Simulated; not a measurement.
# MgGeH3Cl: results and run times by method

MgGeH3Cl has 6 atoms, and is taken here as neutral and with spin multiplicity 1. A run at the CCSD(T)/def2-TZVPP level (164 basis functions) needed 52 s, on 2 threads of an Intel Xeon Platinum 8259CL (Cascade Lake). Every run below took under a minute.

Neighbour distances: Mg–Ge 2.54 Å, Ge–H 1.63 Å, Cl–H 1.28 Å. No bond of normal length joins HCl and MgGeH2, which come within 3.18 Å. Single points, computed with an electronic-structure code. Settings: def2-TZVPP (164 functions). Each run used 2 threads of an Intel Xeon Platinum 8259CL (Cascade Lake).
- PBE-D4: 2.0 s; energy −2738.44268 hartree
- r²SCAN-D4: 3.8 s; energy −2738.99357 hartree
- B3LYP-D4: 3.3 s; energy −2739.16284 hartree
- PBE0-D4: 3.5 s; energy −2738.54592 hartree, HOMO–LUMO gap 3.29 eV
- ωB97M-V: 9.5 s; energy −2738.90038 hartree
- CCSD(T) (15 frozen orbitals): 52 s; energy −2736.91179 hartree, correlation energy −0.72956 hartree

At the same numerical settings on the same kind of machine, r²SCAN-D4 took about 1.9 times as long as PBE-D4, ωB97M-V about 4.7 times and CCSD(T) about 26 times.

The CCSD(T) run was launched with `dft run in.yaml --threads 2 --pin off --events-out ev --progress --plain --max-ram 4352MiB`.

Each time is the wall time of a single run on a shared host, where other jobs can slow it. The program was a development build of December 2026, and later builds may differ in speed. Unless noted, its times include a search for a lower state from other starts. Results belong to these settings; their convergence is not shown here.
